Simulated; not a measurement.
How long does CCSD(T) take for C6H5NOSi?

C6H5NOSi (SMILES N#CC1=C[SiH2]C(C=O)=C1) has 14 atoms, and is taken here as neutral and with spin multiplicity 1. A run at the CCSD(T)/def2-SVP level (155 basis functions) needed 1.8 min, on 2 threads of an Arm Neoverse V1.

Neighbour distances include: Si–C 1.89 Å, C–O 1.22 Å, C–N 1.17 Å, C–C 1.37 to 1.49 Å. Single points, computed with an electronic-structure code. Each run used 2 threads of an Arm Neoverse V1.

Method   Basis                       Energy (hartree)  Correlation energy (hartree)  Wall time  Notes
MP2      def2-TZVPP (360 functions)  −649.90851        −1.45387                      33 s       13 frozen orbitals
CCSD(T)  def2-SVP (155 functions)    −649.23795        −1.29463                      1.8 min    13 frozen orbitals

No cost ratio is given, since the runs differ in settings.

Another geometry was used too. Neighbour distances include: Si–C 1.89 Å, C–O 1.21 Å, C–N 1.15 Å, C–C 1.35 to 1.46 Å. Single point, computed with an electronic-structure code. Settings: def2-SVP (155 functions); no search from other starts. r²SCAN-D4 took 4.8 s on 2 threads of an Arm Neoverse V1. Result: energy −650.45734 hartree, HOMO–LUMO gap 2.28 eV.

The CCSD(T)/def2-SVP run was launched with:
    dft run input.yaml --threads 2 --pin off --max-ram 5220MiB --events-out events.jsonl --progress --plain --runs-dir runs

Each time is the wall time of a single run on a shared host, where other jobs can slow it. The program was a development build of December 2026, and later builds may differ in speed. Unless noted, its times include a search for a lower state from other starts. The results hold for the settings shown, and need not be converged.
